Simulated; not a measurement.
# Timings for MoGa3: PBE and r²SCAN

The system is a crystal of composition MoGa3. A run at the r²SCAN level (16 atoms, 6×6×4 k mesh) finished in 4.0 min, on 1 thread of an Intel Xeon at 2.5 GHz (Skylake/Cascade Lake). Every run below took under five minutes.

Cell: 16 atoms, space group P4_2/mnm, edges of 6.547, 6.547 and 7.417 Å, angles of 90°, 19.87 Å³ per atom. Single points with forces and stress, run with an electronic-structure code. Settings: no spin polarisation. Each run used 1 thread of an Intel Xeon at 2.5 GHz (Skylake/Cascade Lake).

| Method | Basis | k mesh | Gap (eV) | Pressure (GPa) | Largest force (eV/Å) | Wall time |
| --- | --- | --- | --- | --- | --- | --- |
| PBE | PAW, 420 eV | 4×4×4 | none | 0.0 | 0.013 | 79 s |
| r²SCAN | PAW, 500 eV | 6×6×4 | 0.24 | −2.5 | 0.107 | 4.0 min |

No cost ratio is given, since the runs differ in settings.

The r²SCAN run was launched with `dft run input.yaml --threads 1 --pin off --max-ram 2560MiB --backend cpu --events-out ev --progress --plain --runs-dir out`.

Times are wall-clock times, each measured once on a shared host, where other jobs can slow it. The program was a development build of December 2026, and later builds may differ in speed. Gaps are read on the k mesh, which can miss the band edges. Results belong to these settings; their convergence is not shown here.
